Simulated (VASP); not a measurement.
# How long does r²SCAN take for Ge7Si?

The system is a crystal of composition Ge7Si. A run at the r²SCAN level (8 atoms, 6×6×6 k mesh) took 13 min in VASP, with 1 MPI rank on an AMD EPYC (Zen 5).

Cell: 8 atoms, space group P-43m, edges of 5.718 Å, angles of 90°, 23.37 Å³ per atom. Single points with forces and stress, computed with VASP 6.6.1. Settings: a 6×6×6 k mesh; no spin polarisation.

| Method | Basis | Gap (eV) | Pressure (GPa) | Largest force (eV/Å) | Wall time | Hardware | Notes |
| --- | --- | --- | --- | --- | --- | --- | --- |
| PBE | PAW (Ge_d, Si), 520 eV | none | 0.0 | 0.003 | 2.8 min | 1 MPI rank, AMD EPYC 9R45 (Zen 5) |  |
| r²SCAN | PAW (Ge_d, Si), 550 eV | 0.35 | −2.7 | 0.059 | 13 min | 1 MPI rank, AMD EPYC (Zen 5) | also fields on a grid |

No cost ratio is given, since the runs differ in hardware and settings. The time of r²SCAN includes a first step with PBE, which took 3.1 min.

Each step of the r²SCAN run was launched with `mpirun -np 1 vasp_std > vasp.out`.

Times are wall-clock times, each measured once on a shared host, where other jobs can slow it. Gaps are read on the k mesh, which can miss the band edges. The results hold for the settings shown, and need not be converged.
